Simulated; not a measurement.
# What r²SCAN and CCSD(T) cost for C4H6SSeSi

C4H6SSeSi (SMILES C=C[SiH2][Se]C=C=S) has 13 atoms, and is taken here as neutral and with spin multiplicity 1. A run at the CCSD(T)/def2-SVP level (154 basis functions) needed 47 s, on 4 threads of an Arm Neoverse V1. Every run below took under a minute.

Neighbour distances include: Si–Se 2.31 Å, C–Se 1.93 Å, C–S 1.57 Å, Si–C 1.88 Å. Single points, run with an electronic-structure code. Each run used 4 threads of an Arm Neoverse V1.

| Method | Basis | Energy (hartree) | Correlation energy (hartree) | Wall time | Notes |
| --- | --- | --- | --- | --- | --- |
| MP2 | def2-TZVPP (340 functions) | −3242.49020 | −1.19827 | 17 s | 23 frozen orbitals |
| CCSD(T) | def2-SVP (154 functions) | −3241.66331 | −1.08359 | 47 s | 23 frozen orbitals |

No cost ratio is given, since the runs differ in settings.

Another geometry was used too. Neighbour distances include: Si–Se 2.31 Å, C–Se 1.93 Å, C–S 1.56 Å, Si–C 1.88 Å. Single point, run with an electronic-structure code. Settings: def2-SVP (154 functions); no search from other starts. r²SCAN-D4 took 2.6 s on 4 threads of an Arm Neoverse V1. Result: energy −3244.44646 hartree.

The CCSD(T)/def2-SVP run was launched with `dft run input.yaml --threads 4 --pin off --max-ram 7830MiB --events-out events.jsonl --progress --plain --runs-dir runs`.

Times are wall-clock times, each measured once on a host shared with other jobs, which makes it rough. The times of the program are those of a development build of December 2026. Unless noted, its times include a search for a lower state from other starts. Results belong to these settings; their convergence is not shown here.
